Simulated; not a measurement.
# How long does CCSD(T) take for C2H2LiN?

C2H2LiN has 6 atoms, and is taken here as neutral and with spin multiplicity 1. A run at the CCSD(T)/def2-TZVPP level (140 basis functions) finished in 14 s, on 2 threads of an Arm Neoverse V2.

Neighbour distances include: C–N 1.29 Å, C–C 1.26 Å, Li–N 1.99 Å, Li–C 1.91 to 2.13 Å. Single points, run with an electronic-structure code. Settings: def2-TZVPP (140 functions). Hardware for each run: 2 threads of an Arm Neoverse V2.
- PBE-D4: 1.3 s; energy −139.51359 hartree
- r²SCAN-D4: 2.6 s; energy −139.61570 hartree
- B3LYP-D4: 1.5 s; energy −139.71126 hartree
- PBE0-D4: 1.5 s; energy −139.51727 hartree, HOMO–LUMO gap 4.66 eV
- ωB97M-V: 6.0 s; energy −139.63656 hartree
- CCSD(T) (3 frozen orbitals): 14 s; energy −139.39685 hartree, correlation energy −0.60201 hartree

With matching settings and hardware, r²SCAN-D4 took about 2.0 times as long as PBE-D4, ωB97M-V about 4.6 times and CCSD(T) about 11 times.

The CCSD(T) run was launched with `dft run in.yaml --threads 2 --pin off --events-out ev --progress --plain --max-ram 4352MiB`.

Times are wall-clock times, each measured once on a host shared with other jobs, which makes it rough. The program was a development build of December 2026, and later builds may differ in speed. Unless noted, its times include a search for a lower state from other starts. Results belong to these settings; their convergence is not shown here.
